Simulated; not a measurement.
C2H4BF: results and run times by method

C2H4BF has 8 atoms, and is taken here as neutral and with spin multiplicity 1. A run at the CCSD(T)/def2-TZVPP level (180 basis functions) took 44 s, on 2 threads of an Arm Neoverse V1. Every run below took under a minute.

Neighbour distances include: C–F 1.35 Å, C–C 1.33 Å, B–C 1.53 Å, C–H 1.08 Å. Single points, run with an electronic-structure code. Settings: def2-TZVPP (180 functions). Each run used 2 threads of an Arm Neoverse V1.

Method     Energy (hartree)  Correlation energy (hartree)  HOMO–LUMO gap (eV)  Wall time  Notes
PBE-D4     −203.09925        –                             –                   1.6 s
r²SCAN-D4  −203.23333        –                             –                   3.2 s
B3LYP-D4   −203.36226        –                             –                   2.4 s
PBE0-D4    −203.11357        –                             5.79                2.1 s
ωB97M-V    −203.26402        –                             –                   6.5 s
CCSD(T)    −202.94719        −0.72107                      –                   44 s       4 frozen orbitals

With matching settings and hardware, r²SCAN-D4 took about 2.1 times as long as PBE-D4, ωB97M-V about 4.2 times and CCSD(T) about 28 times.

The CCSD(T) run was launched with:
    dft run in.yaml --threads 2 --pin off --events-out ev --progress --plain --max-ram 4352MiB

Each time is the wall time of a single run on a shared host, where other jobs can slow it. The times of the program are those of a development build of December 2026. Unless noted, its times include a search for a lower state from other starts. The results hold for the settings shown, and need not be converged.
